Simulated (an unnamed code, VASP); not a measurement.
# Au16 at 2 levels of theory: results, times and hardware

The system is an interface cell of composition Au16. A relaxation of the atoms and part of the cell at the r²SCAN+rVV10 level (16 atoms, 9×9×3 k mesh) finished in 63 s in the unnamed code, on one NVIDIA H100 GPU and 2 threads of an AMD EPYC 7R13 (Zen 3).

Starting cell: 16 atoms, edges of 2.899, 6.483 and 17.414 Å, angles of 90°, 90° and 102.9°. Relaxation of the atoms and part of the cell, run with the unnamed code. Settings: plane waves to 500 eV with PAW (an earlier set); a 9×9×3 k mesh; no spin polarisation. r²SCAN+rVV10 took 63 s on one NVIDIA H100 GPU and 2 threads of an AMD EPYC 7R13 (Zen 3). Result: no gap.

Another structure of this composition: 16 atoms, edges of 2.863, 4.958 and 19.841 Å, angles of 90°, 90° and 106.8°. Single point with forces, stress and fields on a grid, run with VASP 6.6.1. Settings: plane waves to 400 eV with PAW (Au); a 9×9×2 k mesh; no spin polarisation; LDA. Result: no gap.

Each time is the wall time of a single run on a host shared with other jobs, which makes it rough. Other jobs may have used the GPU too. The times of the unnamed code are those of a development build of December 2026. The results hold for the settings shown, and need not be converged.
